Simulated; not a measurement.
# What PBE and MP2 cost for Sc3N3

Sc3N3 has 6 atoms, and is taken here as neutral and with spin multiplicity 1. A run at the MP2/def2-TZVP level (228 basis functions) needed 28 s, on 4 threads of an Arm Neoverse V2, building on an earlier run. Every run below took under a minute.

Neighbour distances: Sc–Sc 2.25 to 3.16 Å, Sc–N 1.66 to 2.23 Å, N–N 1.17 Å. Single points, computed with an electronic-structure code. Settings: no search from other starts. Hardware for each run: 4 threads of an Arm Neoverse V2.

| Method | Basis | Energy (hartree) | Correlation energy (hartree) | HOMO–LUMO gap (eV) | Dipole (D) | Wall time | Notes |
| --- | --- | --- | --- | --- | --- | --- | --- |
| LDA | def2-TZVP (228 functions) | −2439.14616 | – | 0.24 | – | 1.9 s | started from an earlier run |
| PBE-D4 | def2-TZVP (228 functions) | −2445.41761 | – | 0.37 | 5.19 | 4.0 s | started from an earlier run; also forces |
| r²SCAN-D4 | def2-TZVP (228 functions) | −2446.03234 | – | 0.71 | – | 9.0 s | started from an earlier run |
| HF | STO-3G (69 functions) | −2417.15517 | – | 3.61 | – | 0.85 s |  |
| B3LYP-D4 | def2-TZVP (228 functions) | −2446.26263 | – | 1.65 | – | 6.0 s | started from an earlier run |
| PBE0-D4 | def2-TZVP (228 functions) | −2445.43820 | – | 1.92 | – | 8.5 s | started from an earlier run |
| B2PLYP | def2-TZVP (228 functions) | −2445.60487 | – | – | – | 11 s | 18 frozen orbitals; started from an earlier run |
| MP2 | def2-TZVP (228 functions) | −2443.88340 | −1.55337 | – | – | 28 s | 18 frozen orbitals; started from an earlier run |

No ratio to PBE-D4/def2-TZVP is drawn for the higher levels, since the runs differ in settings.

The MP2/def2-TZVP run was launched with `dft run in.yaml --threads 4 --pin off --events-out ev --progress --plain --max-ram 4787MiB`.

Each time is the wall time of a single run on a host shared with other jobs, which makes it rough. The program was a development build of December 2026, and later builds may differ in speed. The results hold for the settings shown, and need not be converged.
